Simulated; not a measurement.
How long does r²SCAN take for GeSi3O8?

The system is a periodic cell of composition GeSi3O8. A run at the r²SCAN level (72 atoms, 1×1×1 shifted k mesh) finished in 9.9 s, on one NVIDIA H100 GPU and 2 threads of an AMD EPYC 7R13 (Zen 3). Every run below took under a minute.

Cell: 72 atoms, space group P1, edges of 9.921, 9.919 and 10.965 Å, angles of 90°, 90° and 120°, 12.98 Å³ per atom. Single point with forces, populations and analysis of states, computed with an electronic-structure code. Settings: plane waves to 500 eV with PAW; a 1×1×1 shifted k mesh; no spin polarisation; symmetry off. r²SCAN took 9.9 s on one NVIDIA H100 GPU and 2 threads of an AMD EPYC 7R13 (Zen 3). Result: gap 6.01 eV, largest force 0.272 eV/Å.

Starting cell: 72 atoms, space group P1, edges of 9.922, 9.922 and 11.009 Å, angles of 90°, 90° and 120°, 13.04 Å³ per atom. Relaxation of the atoms and part of the cell, computed with an electronic-structure code. Further output: populations. Settings: plane waves to 420 eV with PAW; a 1×1×1 shifted k mesh; no spin polarisation; symmetry off. PBEsol took 21 s on one NVIDIA H100 GPU and 2 threads of an AMD EPYC 7R13 (Zen 3). Result: relaxed volume 12.98 Å³/atom, gap 5.23 eV.

The r²SCAN run was launched with:
    dft run in.yaml --threads 2 --pin off --max-ram 30400MiB --runs-dir r --events-out ev --progress --plain --backend cuda --devices 0, --max-vram 18GiB

Times are wall-clock times, each measured once on a shared host, where other jobs can slow it. Other jobs may have used the GPU too. The times of the program are those of a development build of December 2026. Gaps are read on the k mesh, which can miss the band edges. The 1×1×1 mesh is coarse, and a denser one would cost more. The results hold for the settings shown, and need not be converged.
